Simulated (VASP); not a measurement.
Si24C23Bi at 2 levels of theory: results, times and hardware

The system is a supercell of composition Si24C23Bi with a charge of −1 per cell. A run at the r²SCAN level (48 atoms, 4×4×2 k mesh) finished in 23 min in VASP, with 4 MPI ranks on an Intel Xeon Platinum 8375C (Ice Lake).

Cell: 48 atoms, edges of 6.190, 6.190 and 15.170 Å, angles of 90°, 90° and 120°, 10.49 Å³ per atom. Single points with forces and stress, run with VASP 6.6.1. Settings: a 4×4×2 k mesh; no spin polarisation.

Method  Basis                      Gap (eV)  Largest force (eV/Å)  Wall time  Hardware                                           Notes
PBE     PAW (Bi_d, C, Si), 520 eV  none      0.028                 18 min     1 MPI rank, Intel Xeon                             also fields on a grid
r²SCAN  PAW (Bi_d, C, Si), 580 eV  none      0.447                 23 min     4 MPI ranks, Intel Xeon Platinum 8375C (Ice Lake)  also field gradients

No cost ratio is given, since the runs differ in hardware and settings. The time of r²SCAN includes a first step with PBE, which took 6.3 min.

Each step of the r²SCAN run was launched with:
    mpirun -np 4 vasp_std > vasp.out

Times are wall-clock times, each measured once on a shared host, where other jobs can slow it. Results belong to these settings; their convergence is not shown here.
